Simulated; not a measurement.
# How long does BHLYP take for S2?

S2 (SMILES [S][S]) has 2 atoms, and is taken here as neutral and with spin multiplicity 5, which need not be its ground state. A run at the BHLYP-D4/def2-TZVP level (74 basis functions) took 1.9 s, on 2 threads of an AMD EPYC 7R13 (Zen 3).

Neighbour distances: S–S 1.89 Å. Single points with forces, computed with an electronic-structure code. Settings: unrestricted. Hardware for each run: 2 threads of an AMD EPYC 7R13 (Zen 3).

| Method | Basis | Energy (hartree) | Wall time | Notes |
| --- | --- | --- | --- | --- |
| RPBE-D4 | cc-pVDZ (36 functions) | −796.04926 | 1.5 s |  |
| BHLYP-D4 | def2-TZVP (74 functions) | −796.14404 | 1.9 s | density fitting |
| r²SCAN0-D3(BJ) | def2-TZVP (74 functions) | −796.08743 | 3.1 s |  |

No ratio to RPBE-D4/cc-pVDZ is drawn for BHLYP-D4/def2-TZVP or r²SCAN0-D3(BJ)/def2-TZVP, since the runs differ in settings.

The BHLYP-D4/def2-TZVP run was launched with `dft run in.yaml --threads 2 --pin off --events-out ev --progress --plain --max-ram 32768MiB --backend cpu`.

Times are wall-clock times, each measured once on a shared host, where other jobs can slow it. The times of the program are those of a development build of December 2026. Unless noted, its times include a search for a lower state from other starts. The results hold for the settings shown, and need not be converged.
